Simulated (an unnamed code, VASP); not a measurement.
# CaPdI4 at 2 levels of theory: results, times and hardware

The system is a crystal of composition CaPdI4. A relaxation of cell and atoms at the r²SCAN+rVV10 level (6 atoms, 4×4×4 k mesh) finished in 2.3 min in the unnamed code, on 2 threads of an AMD EPYC (Zen 3).

Starting cell: 6 atoms, space group I-4, edges of 6.508 Å, angles of 111.1°, 111.1° and 106.3°, 35.28 Å³ per atom. Relaxation of cell and atoms, computed with the unnamed code. Settings: plane waves to 500 eV with PAW; a 4×4×4 k mesh; no spin polarisation. r²SCAN+rVV10 took 2.3 min on 2 threads of an AMD EPYC (Zen 3). Result: relaxed volume 35.81 Å³/atom, gap 1.07 eV.

The cell is the same as at the start above. Single point with forces and stress, run with VASP 6.6.1. Settings: plane waves to 500 eV with PAW (Ca_sv, I, Pd); a 4×4×4 k mesh; no spin polarisation; PBEsol with 1 MPI rank on an Intel Xeon. Result: gap 0.91 eV, pressure 0.0 GPa, largest force 0.011 eV/Å.

The r²SCAN+rVV10 run was launched with `dft run input.yaml --threads 2 --pin off --max-ram 2211MiB --backend cpu --events-out ev --progress --plain --runs-dir out`.

Times are wall-clock times, each measured once on a shared host, where other jobs can slow it. The unnamed code was a development build of December 2026, and later builds may differ in speed. Gaps are read on the k mesh, which can miss the band edges. The results hold for the settings shown, and need not be converged.
